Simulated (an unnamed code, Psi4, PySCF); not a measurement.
# What CCSD(T) cost for TiHSF3

TiHSF3 (SMILES [F][Ti]([F])([F])[SH]) has 6 atoms, and is taken here as neutral and with spin multiplicity 1. A run at the CCSD(T)/def2-TZVPP level (213 basis functions) needed 3.5 min in the unnamed code, on 4 threads of an Intel Xeon at 2.5 GHz.

Neighbour distances: Ti–S 2.27 Å, Ti–F 1.74 Å, S–H 1.35 Å. Single points, computed with the unnamed code. Each run used 4 threads of an Intel Xeon at 2.5 GHz.

| Method | Basis | Energy (hartree) | Correlation energy (hartree) | HOMO–LUMO gap (eV) | Dipole (D) | Wall time | Notes |
| --- | --- | --- | --- | --- | --- | --- | --- |
| BLYP-D4 | def2-TZVPP (213 functions) | −1548.25209 | – | 2.98 | – | 8.0 s |  |
| revPBE-D4 | def2-TZVPP (213 functions) | −1547.96443 | – | 3.07 | – | 7.0 s |  |
| B97M-V | def2-TZVPP (213 functions) | −1547.79317 | – | 3.47 | – | 22 s |  |
| r²SCAN-D4 | def2-TZVPP (213 functions) | −1548.05060 | – | 3.40 | 0.91 | 16 s | also forces |
| CAM-B3LYP-D4 | def2-TZVPP (213 functions) | −1548.18695 | – | 7.68 | – | 11 s |  |
| HSE06-D4 | def2-TZVPP (213 functions) | −1547.55557 | – | 4.47 | – | 13 s |  |
| PBE0-D4 | def2-TZVPP (213 functions) | −1547.58307 | – | 5.25 | – | 17 s |  |
| B2PLYP | def2-TZVPP (213 functions) | −1547.76728 | – | – | – | 24 s | 13 frozen orbitals |
| MP2 | def2-QZVPP (364 functions) | −1546.75362 | −1.48384 | – | – | 51 s | 13 frozen orbitals |
| RPA@PBE | def2-TZVPP (213 functions) | −1547.18696 | −2.09025 | – | – | 8.0 s | 13 frozen orbitals |
| CCSD(T) | def2-TZVPP (213 functions) | −1546.66063 | −1.43125 | – | – | 3.5 min | 13 frozen orbitals |

On like hardware and at like settings, CAM-B3LYP-D4/def2-TZVPP took about 0.48 times as long as B97M-V/def2-TZVPP, RPA@PBE/def2-TZVPP about 0.36 times and CCSD(T)/def2-TZVPP about 9.5 times. A ratio under one can come from fewer iterations or a quieter host. No ratio to B97M-V/def2-TZVPP is drawn for the other higher levels, because of different settings or possibly different loads on the hosts.

Neighbour distances: Ti–S 2.27 Å, Ti–F 1.74 Å, S–H 1.35 Å. Single points, computed with PySCF 2.14.0. Settings: def2-TZVPP (213 functions); density fitting. Each run used 2 threads of an Intel Xeon 6975P-C (Granite Rapids).

| Method | Energy (hartree) | Correlation energy (hartree) | HOMO–LUMO gap (eV) | Dipole (D) | Notes |
| --- | --- | --- | --- | --- | --- |
| PBE-D4 | −1547.56286 | – | 3.05 | 0.88 |  |
| r²SCAN-D4 | −1548.05079 | – | 3.40 | 0.91 |  |
| B3LYP-D4 | −1548.25371 | – | 4.73 | 1.00 |  |
| B2PLYP | −1547.76724 | – | – | – | 13 frozen orbitals |
| MP2 | −1546.59094 | −1.36167 | – | – | 13 frozen orbitals |
| CCSD(T) | −1546.66134 | −1.43206 | – | – | 13 frozen orbitals |

MP2 gives 95 % of the correlation energy of CCSD(T).

Neighbour distances: Ti–S 2.27 Å, Ti–F 1.74 Å, S–H 1.35 Å. Single points, computed with Psi4 1.11. Settings: density fitting. Each run used 2 threads of an AMD EPYC 7R43 (Zen 3).

| Method | Basis | Energy (hartree) | Correlation energy (hartree) | HOMO–LUMO gap (eV) | Dipole (D) | Notes |
| --- | --- | --- | --- | --- | --- | --- |
| PBE-D4 | def2-TZVPP (213 functions) | −1547.56286 | – | 3.04 | 0.88 |  |
| r²SCAN-D4 | def2-TZVPP (213 functions) | −1548.05100 | – | 3.39 | 0.91 |  |
| ωB97M-V | def2-TZVPP (213 functions) | −1548.04901 | – | 9.70 | 0.85 |  |
| MP2 | def2-QZVPP (364 functions) | −1546.75314 | −1.48350 | – | – | 13 frozen orbitals; density fitting for correlation |
| CCSD(T) | def2-TZVPP (213 functions) | −1546.66134 | −1.43210 | – | – | 13 frozen orbitals; density fitting for correlation |

No ratio to PBE-D4/def2-TZVPP is drawn for the higher levels, since the runs differ in settings.

The CCSD(T)/def2-TZVPP (unnamed code) run was launched with `dft run in.yaml --threads 4 --pin off --events-out ev --progress --plain --max-ram 10444MiB`.

Each time is the wall time of a single run on a host shared with other jobs, which makes it rough. The times of the unnamed code are those of a development build of December 2026. Unless noted, its times include a search for a lower state from other starts. Results belong to these settings; their convergence is not shown here.
